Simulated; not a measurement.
C2H5ClTe at 11 levels of theory: results, times and hardware

C2H5ClTe (SMILES CC(Cl)[TeH]) has 9 atoms, and is taken here as neutral and with spin multiplicity 1. A run at the CCSD(T)/def2-TZVPP level (224 basis functions) finished in 2.1 min, on 4 threads of an Arm Neoverse V2.

Neighbour distances include: C–Te 2.16 Å, C–Cl 1.79 Å, C–C 1.51 Å, Te–H 1.66 Å. Single points, run with an electronic-structure code. Settings: core potential. Each run used 4 threads of an Arm Neoverse V2.

Method     Basis                       Energy (hartree)  Correlation energy (hartree)  HOMO–LUMO gap (eV)  Dipole (D)  Wall time  Notes
BLYP-D4    def2-TZVPP (224 functions)  −807.39320        –                             3.30                –           1.6 s
revPBE-D4  def2-TZVPP (224 functions)  −807.44008        –                             3.40                –           1.6 s
B97M-V     def2-TZVPP (224 functions)  −807.35116        –                             3.78                –           7.5 s
r²SCAN-D4  def2-TZVPP (224 functions)  −807.50461        –                             3.78                1.72        3.8 s      also forces
HSE06-D4   def2-TZVPP (224 functions)  −807.23231        –                             4.49                –           2.6 s
LC-ωPBE    def2-TZVPP (224 functions)  −807.33825        –                             9.97                –           2.0 s
PBE0-D4    def2-TZVPP (224 functions)  −807.24721        –                             5.25                –           2.3 s
PBE-QIDH   def2-TZVPP (224 functions)  −806.98370        –                             –                   –           4.6 s      11 frozen orbitals
MP2        def2-QZVPP (416 functions)  −806.40679        −1.21518                      –                   –           15 s       11 frozen orbitals
RPA@PBE    def2-TZVPP (224 functions)  −806.63470        −1.50800                      –                   –           4.6 s      11 frozen orbitals
CCSD(T)    def2-TZVPP (224 functions)  −806.23665        −1.06357                      –                   –           2.1 min    11 frozen orbitals

At the same numerical settings on the same kind of machine, PBE-QIDH/def2-TZVPP took about 2.8 times as long as BLYP-D4/def2-TZVPP, RPA@PBE/def2-TZVPP about 2.9 times and CCSD(T)/def2-TZVPP about 78 times. No ratio to BLYP-D4/def2-TZVPP is drawn for r²SCAN-D4/def2-TZVPP or MP2/def2-QZVPP, since the runs differ in settings.

The CCSD(T)/def2-TZVPP run was launched with:
    dft run in.yaml --threads 4 --pin off --events-out ev --progress --plain --max-ram 10444MiB

Each time is the wall time of a single run on a host shared with other jobs, which makes it rough. The program was a development build of December 2026, and later builds may differ in speed. Unless noted, its times include a search for a lower state from other starts. Results belong to these settings; their convergence is not shown here.
